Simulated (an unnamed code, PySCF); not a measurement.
# Timings for C5H7B: r²SCAN, CCSD(T) and more

C5H7B (SMILES BC1C=CC=C1) has 13 atoms, and is taken here as neutral and with spin multiplicity 1. A run at the CCSD(T)/def2-SVP level (119 basis functions) took 6.9 s in the unnamed code, on 2 threads of an Intel Xeon 6975P-C (Granite Rapids).

Neighbour distances: C–C 1.35 to 1.50 Å, B–C 1.56 Å, C–H 1.09 to 1.13 Å, B–H 1.21 Å. Single points, computed with the unnamed code. Hardware for each run: 2 threads of an Intel Xeon 6975P-C (Granite Rapids).
- MP2 (def2-TZVPP, 284 functions; 6 frozen orbitals): 6.6 s; energy −219.01518 hartree, correlation energy −0.89937 hartree
- CCSD(T) (def2-SVP, 119 functions; 6 frozen orbitals): 6.9 s; energy −218.70722 hartree, correlation energy −0.82784 hartree

No cost ratio is given, since the runs differ in settings.

Neighbour distances: C–C 1.35 to 1.50 Å, B–C 1.56 Å, C–H 1.09 to 1.13 Å, B–H 1.21 Å. NMR calculation, computed with PySCF 2.14.0 (with in-house routines). Settings: pcSseg-1 (137 functions); density fitting; PBE0. Result: mean C shielding 57.5 ppm, mean H shielding 24.74 ppm, HOMO–LUMO gap 4.96 eV.

Another geometry was used too. Neighbour distances: C–C 1.34 to 1.49 Å, B–C 1.58 Å, C–H 1.07 to 1.10 Å, B–H 1.17 Å. Single point, run with the unnamed code. Settings: def2-SVP (119 functions); no search from other starts. r²SCAN-D4 took 1.1 s on 2 threads of an Intel Xeon 6975P-C (Granite Rapids). Result: energy −219.22485 hartree, HOMO–LUMO gap 3.30 eV.

The CCSD(T)/def2-SVP run was launched with `dft run input.yaml --threads 2 --pin off --max-ram 5220MiB --events-out events.jsonl --progress --plain --runs-dir runs`.

Each time is the wall time of a single run on a shared host, where other jobs can slow it. The unnamed code was a development build of December 2026, and later builds may differ in speed. Unless noted, its times include a search for a lower state from other starts. Results belong to these settings; their convergence is not shown here.
